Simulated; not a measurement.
Timings for BSiNH3: HF and r²SCAN

BSiNH3 (SMILES NB[Si]) has 6 atoms, and is taken here as neutral and with spin multiplicity 2. A run at the r²SCAN-D4/def2-SVP level (61 basis functions) finished in 4.5 s, on 1 thread of an Arm Neoverse V1. Every run below took under ten seconds.

Neighbour distances: B–Si 1.93 Å, B–N 1.41 Å, N–H 1.01 Å, B–H 1.19 Å. Single points, computed with an electronic-structure code. Settings: unrestricted. Hardware for each run: 1 thread of an Arm Neoverse V1.

Method     Basis                    Energy (hartree)  Wall time  Notes
r²SCAN-D4  def2-SVP (61 functions)  −370.60350        4.5 s      no search from other starts
HF         STO-3G (22 functions)    −365.39089        0.24 s

No cost ratio is given, since the runs differ in settings.

The r²SCAN-D4/def2-SVP run was launched with:
    dft run input.yaml --threads 1 --pin off --max-ram 2610MiB --events-out events.jsonl --progress --plain --runs-dir runs

Each time is the wall time of a single run on a host shared with other jobs, which makes it rough. The times of the program are those of a development build of December 2026. Unless noted, its times include a search for a lower state from other starts. Results belong to these settings; their convergence is not shown here.
